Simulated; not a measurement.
Timings for C3H3ClN2S: r²SCAN and PBE0

C3H3ClN2S (SMILES Sc1c[nH]nc1Cl) has 10 atoms, and is taken here as neutral and with spin multiplicity 3, which need not be its ground state. A run at the PBE0/def2-SVPD level (178 basis functions) needed 16 s, on 2 threads of an Intel Xeon Platinum 8488C (Sapphire Rapids). Every run below took under a minute.

Neighbour distances include: C–Cl 1.73 Å, C–S 1.76 Å, N–N 1.34 Å, C–N 1.33 to 1.37 Å. Single point, run with an electronic-structure code. Settings: def2-SVPD (178 functions); unrestricted. PBE0 took 16 s on 2 threads of an Intel Xeon Platinum 8488C (Sapphire Rapids). Result: energy −1082.88772 hartree.

Another geometry was used too. Neighbour distances include: C–Cl 1.70 Å, C–S 1.75 Å, N–N 1.33 Å, C–N 1.32 to 1.35 Å. Single point, computed with an electronic-structure code. Settings: def2-SVP (121 functions); unrestricted; no search from other starts. r²SCAN-D4 took 4.8 s on 2 threads of an Intel Xeon Platinum 8488C (Sapphire Rapids). Result: energy −1083.22221 hartree.

The PBE0/def2-SVPD run was launched with:
    dft run input.yaml --threads 2 --pin off --max-ram 5220MiB --events-out events.jsonl --progress --plain --runs-dir runs

Each time is the wall time of a single run on a shared host, where other jobs can slow it. The program was a development build of December 2026, and later builds may differ in speed. Unless noted, its times include a search for a lower state from other starts. The results hold for the settings shown, and need not be converged.
